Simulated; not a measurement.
# How long does B3LYP take for MgB2H4?

MgB2H4 has 7 atoms, and is taken here as neutral and with spin multiplicity 1. A run at the B3LYP-D4/def2-TZVPP level (150 basis functions) finished in 1.7 s, on 2 threads of an Arm Neoverse V2.

Neighbour distances: Mg–B 2.24 to 2.29 Å, B–H 1.19 to 1.22 Å. Single points, run with an electronic-structure code. Settings: def2-TZVPP (150 functions). Each run used 2 threads of an Arm Neoverse V2.

| Method | Energy (hartree) | HOMO–LUMO gap (eV) | Wall time |
| --- | --- | --- | --- |
| PBE-D4 | −251.80716 | – | 2.3 s |
| r²SCAN-D4 | −251.95158 | – | 2.9 s |
| B3LYP-D4 | −252.06364 | – | 1.7 s |
| PBE0-D4 | −251.83106 | 1.82 | 1.6 s |
| ωB97M-V | −251.95040 | – | 6.0 s |

With matching settings and hardware, r²SCAN-D4 took about 1.3 times as long as PBE-D4, and ωB97M-V about 2.7 times.

The B3LYP-D4 run was launched with `dft run in.yaml --threads 2 --pin off --events-out ev --progress --plain --max-ram 4352MiB`.

Each time is the wall time of a single run on a host shared with other jobs, which makes it rough. The program was a development build of December 2026, and later builds may differ in speed. Unless noted, its times include a search for a lower state from other starts. The results hold for the settings shown, and need not be converged.
